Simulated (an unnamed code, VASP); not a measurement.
# As2Te3 at 2 levels of theory: results, times and hardware

The system is a crystal of composition As2Te3. A relaxation of cell and atoms at the r²SCAN+rVV10 level (10 atoms, 4×4×6 k mesh) took 2.3 min in the unnamed code, on 4 threads of an Arm Neoverse V2.

Starting cell: 10 atoms, space group P4/mbm, edges of 8.348, 8.348 and 3.721 Å, angles of 90°, 25.93 Å³ per atom. Relaxation of cell and atoms, computed with the unnamed code. Settings: plane waves to 500 eV with PAW; a 4×4×6 k mesh; no spin polarisation. r²SCAN+rVV10 took 2.3 min on 4 threads of an Arm Neoverse V2. Result: relaxed volume 28.13 Å³/atom, no gap.

The cell is the same as at the start above. Single point with forces, stress and fields on a grid, run with VASP 6.6.1. Settings: plane waves to 500 eV with PAW (As, Te); a 4×4×6 k mesh; no spin polarisation; PBEsol with 1 MPI rank on an Intel Xeon (Emerald Rapids). Result: no gap, pressure 0.1 GPa, largest force 0.050 eV/Å.

The r²SCAN+rVV10 run was launched with `dft run input.yaml --threads 4 --pin off --max-ram 4608MiB --backend cpu --events-out ev --progress --plain --runs-dir out`.

Times are wall-clock times, each measured once on a host shared with other jobs, which makes it rough. The unnamed code was a development build of December 2026, and later builds may differ in speed. Results belong to these settings; their convergence is not shown here.
